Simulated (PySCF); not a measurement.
# What ωB97X-D and PBE0 cost for C4H12Cl4S2Si

C4H12Cl4S2Si has 23 atoms, and is taken here as neutral and with spin multiplicity 1. An NMR calculation at the PBE0/pcSseg-1 level (296 basis functions) needed 57 s in PySCF, on 2 threads of an Intel Xeon 6975P-C (Granite Rapids). Every run below took under five minutes.

Neighbour distances: Si–Cl 2.17 Å, Si–S 2.42 Å, C–S 1.80 Å, C–H 1.10 Å. NMR calculations, computed with PySCF 2.14.0 (with in-house routines). Settings: pcSseg-1 (296 functions); density fitting. Each run used 2 threads of an Intel Xeon 6975P-C (Granite Rapids).
- PBE0 (also field gradients and fields on a grid): 57 s; mean C shielding 156.0 ppm, mean H shielding 28.81 ppm, HOMO–LUMO gap 6.19 eV
- ωB97X-D: 60 s; mean C shielding 156.4 ppm, mean H shielding 28.93 ppm, HOMO–LUMO gap 9.77 eV

No ratio is drawn from the two times, since the runs differ in settings.

Times are wall-clock times, each measured once on a shared host, where other jobs can slow it. The results hold for the settings shown, and need not be converged.
